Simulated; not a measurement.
# The cost of calculations on C2H4BrNa

C2H4BrNa has 8 atoms, and is taken here as neutral and with spin multiplicity 1. A run at the CCSD(T)/def2-SVP level (95 basis functions) took 23 s, on 1 thread of an Intel Xeon at 2.5 GHz (Skylake/Cascade Lake). Every run below took under a minute.

Neighbour distances include: Na–Br 2.74 Å, C–Br 2.17 Å, Na–C 2.32 Å, C–C 1.51 Å. Single points, run with an electronic-structure code. Each one ran with 1 thread of an Intel Xeon at 2.5 GHz (Skylake/Cascade Lake).

| Method | Basis | Energy (hartree) | Correlation energy (hartree) | HOMO–LUMO gap (eV) | Dipole (D) | Wall time | Notes |
| --- | --- | --- | --- | --- | --- | --- | --- |
| PBE0 | def2-TZVPD (202 functions) | −2814.57761 | – | 3.77 | 6.40 | 26 s | also forces |
| MP2 | def2-TZVPP (198 functions) | −2813.13779 | −0.79917 | – | – | 15 s | 12 frozen orbitals |
| CCSD(T) | def2-SVP (95 functions) | −2812.44761 | −0.56885 | – | – | 23 s | 12 frozen orbitals |

No ratio to PBE0/def2-TZVPD is drawn for MP2/def2-TZVPP or CCSD(T)/def2-SVP, since the runs differ in settings.

Another geometry was used too. Neighbour distances include: Na–Br 2.74 Å, C–Br 2.08 Å, Na–C 2.30 Å, C–C 1.52 Å. Single point, computed with an electronic-structure code. Settings: def2-SVP (95 functions); no search from other starts. r²SCAN-D4 took 6.0 s on 1 thread of an Intel Xeon at 2.5 GHz (Skylake/Cascade Lake). Result: energy −2814.53022 hartree.

The CCSD(T)/def2-SVP run was launched with `dft run input.yaml --threads 1 --pin off --max-ram 2610MiB --events-out events.jsonl --progress --plain --runs-dir runs`.

Each time is the wall time of a single run on a shared host, where other jobs can slow it. The program was a development build of December 2026, and later builds may differ in speed. Unless noted, its times include a search for a lower state from other starts. Results belong to these settings; their convergence is not shown here.
